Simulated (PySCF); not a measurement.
The cost of calculations on C3H9BrSi

C3H9BrSi (SMILES CC[SiH2]CBr) has 14 atoms, and is taken here as neutral and with spin multiplicity 1. A run at the B3LYP/def2-SVP level (137 basis functions) finished in 10 s in PySCF, on 1 thread of an Arm Neoverse V2.

Neighbour distances include: C–Br 1.96 Å, Si–C 1.90 to 1.92 Å, C–C 1.53 Å, Si–H 1.46 to 1.47 Å. Single point, computed with PySCF 2.14.0 (with in-house routines). Settings: def2-SVP (137 functions); density fitting; continuum solvent, dimethylsulfoxide. B3LYP took 10 s on 1 thread of an Arm Neoverse V2. Result: energy −2982.95176 hartree, HOMO–LUMO gap 7.10 eV, dipole 2.24 D.

The geometry is the same as above. NMR calculation, run with PySCF 2.14.0 (with in-house routines). Settings: pcSseg-1 (161 functions); density fitting; continuum solvent, dimethylsulfoxide. KT2 took 18 s on 1 thread of an Arm Neoverse V2. Result: mean C shielding 169.5 ppm, mean H shielding 29.21 ppm, HOMO–LUMO gap 5.19 eV.

Times are wall-clock times, each measured once on a shared host, where other jobs can slow it. The results hold for the settings shown, and need not be converged.
